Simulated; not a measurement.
# How long does CCSD(T) take for C6H14OS?

C6H14OS (SMILES CCCS(=O)CCC) has 22 atoms, and is taken here as neutral and with spin multiplicity 1. A run at the CCSD(T)/def2-TZVPP level (455 basis functions) finished in 21 s, on one NVIDIA H100 GPU and 4 threads of an AMD EPYC 7R13 (Zen 3). Every run below took under a minute.

Neighbour distances: S–O 1.49 Å, C–S 1.81 Å, C–C 1.52 Å, C–H 1.09 Å. Single points, computed with an electronic-structure code. Each one ran with one NVIDIA H100 GPU and 4 threads of an AMD EPYC 7R13 (Zen 3).

| Method | Basis | Energy (hartree) | Correlation energy (hartree) | HOMO–LUMO gap (eV) | Dipole (D) | Wall time | Notes |
| --- | --- | --- | --- | --- | --- | --- | --- |
| BLYP-D4 | def2-TZVPP (455 functions) | −710.47661 | – | 4.82 | – | 1.9 s |  |
| revPBE-D4 | def2-TZVPP (455 functions) | −710.48658 | – | 4.87 | – | 1.9 s |  |
| B97M-V | def2-TZVPP (455 functions) | −710.48449 | – | 5.42 | – | 2.7 s |  |
| r²SCAN-D4 | def2-TZVPP (455 functions) | −710.39288 | – | 5.43 | 3.89 | 2.5 s | also forces |
| HSE06-D4 | def2-TZVPP (455 functions) | −710.07596 | – | 6.32 | – | 2.3 s |  |
| PBE0-D4 | def2-TZVPP (455 functions) | −710.10298 | – | 7.10 | – | 1.9 s |  |
| r²SCAN0-D4 | def2-TZVPP (455 functions) | −710.35744 | – | 7.53 | – | 2.1 s |  |
| B2PLYP | def2-TZVPP (455 functions) | −710.18946 | – | – | – | 3.2 s | 12 frozen orbitals |
| MP2 | def2-QZVPP (889 functions) | −709.45973 | −1.58289 | – | – | 6.0 s | 12 frozen orbitals |
| RPA@PBE | def2-TZVPP (455 functions) | −710.20565 | −2.44791 | – | – | 3.1 s | 12 frozen orbitals |
| CCSD(T) | def2-TZVPP (455 functions) | −709.46980 | −1.62013 | – | – | 21 s | 12 frozen orbitals |

No ratio to BLYP-D4/def2-TZVPP is drawn for the higher levels, because of different settings or a GPU on a shared host.

The CCSD(T)/def2-TZVPP run was launched with `dft run in.yaml --threads 4 --pin off --events-out ev --progress --plain --max-ram 63488MiB --backend cuda --devices 0, --max-vram 37GiB`.

Each time is the wall time of a single run on a host shared with other jobs, which makes it rough. Other jobs may have used the GPU too. The program was a development build of December 2026, and later builds may differ in speed. Unless noted, its times include a search for a lower state from other starts. Results belong to these settings; their convergence is not shown here.
